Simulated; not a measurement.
# The cost of calculations on C3H3FO

C3H3FO has 8 atoms, and is taken here as neutral and with spin multiplicity 1. A run at the CCSD(T)/def2-TZVPP level (197 basis functions) took 74 s, on 2 threads of an AMD EPYC 9B14. Every run below took under five minutes.

Neighbour distances: C–F 1.30 Å, C–O 1.21 Å, C–C 1.49 Å, C–H 1.09 Å. Single points, run with an electronic-structure code. Each one ran with 2 threads of an AMD EPYC 9B14.

| Method | Basis | Energy (hartree) | Correlation energy (hartree) | HOMO–LUMO gap (eV) | Dipole (D) | Wall time | Notes |
| --- | --- | --- | --- | --- | --- | --- | --- |
| LDA | def2-TZVPP (197 functions) | −288.93279 | – | 1.61 | – | 1.0 s |  |
| BLYP-D4 | def2-TZVPP (197 functions) | −291.13323 | – | 1.86 | – | 1.4 s |  |
| B97M-V | def2-TZVPP (197 functions) | −291.12408 | – | 2.58 | – | 6.0 s |  |
| r²SCAN-D4 | def2-TZVPP (197 functions) | −291.02997 | – | 2.30 | 3.23 | 3.2 s | also forces |
| HSE06-D4 | def2-TZVPP (197 functions) | −290.84749 | – | 3.62 | – | 2.2 s |  |
| LC-ωPBE | def2-TZVPP (197 functions) | −290.98923 | – | 9.84 | – | 1.9 s |  |
| PBE0-D4 | def2-TZVPP (197 functions) | −290.86143 | – | 4.42 | – | 2.0 s |  |
| PBE-QIDH | def2-TZVPP (197 functions) | −290.80907 | – | – | – | 3.8 s | 5 frozen orbitals |
| MP2 | def2-QZVPP (375 functions) | −290.66155 | −1.00164 | – | – | 14 s | 5 frozen orbitals |
| RPA@PBE | def2-TZVPP (197 functions) | −291.05653 | −1.48402 | – | – | 4.6 s | 5 frozen orbitals |
| CCSD(T) | def2-TZVPP (197 functions) | −290.64238 | −0.99543 | – | – | 74 s | 5 frozen orbitals |

At the same numerical settings on the same kind of machine, PBE-QIDH/def2-TZVPP took about 3.8 times as long as LDA/def2-TZVPP, RPA@PBE/def2-TZVPP about 4.6 times and CCSD(T)/def2-TZVPP about 74 times. No ratio to LDA/def2-TZVPP is drawn for r²SCAN-D4/def2-TZVPP or MP2/def2-QZVPP, since the runs differ in settings.

Neighbour distances at the start: C–F 1.32 Å, C–O 1.24 Å, C–C 1.47 to 1.49 Å, C–H 1.10 to 1.11 Å. Geometry optimisations, run with an electronic-structure code. Settings: def2-SVPD (130 functions). Each run used 1 thread of an Arm Neoverse N1.

| Method | Energy (hartree) | Correlation energy (hartree) | Dipole (D) | Wall time |
| --- | --- | --- | --- | --- |
| HF | −289.31653 | – | 3.24 | 2.2 min |
| PBE0-D4 | −290.54088 | – | 3.31 | 2.3 min |
| MP2 | −290.08223 | −0.76930 | – | 4.1 min |

No ratio to HF is drawn for PBE0-D4 or MP2, because of possibly different numbers of steps.

The CCSD(T)/def2-TZVPP run was launched with `dft run in.yaml --threads 2 --pin off --events-out ev --progress --plain --max-ram 4352MiB`.

Times are wall-clock times, each measured once on a host shared with other jobs, which makes it rough. The times of the program are those of a development build of December 2026. Unless noted, its times include a search for a lower state from other starts. The results hold for the settings shown, and need not be converged.
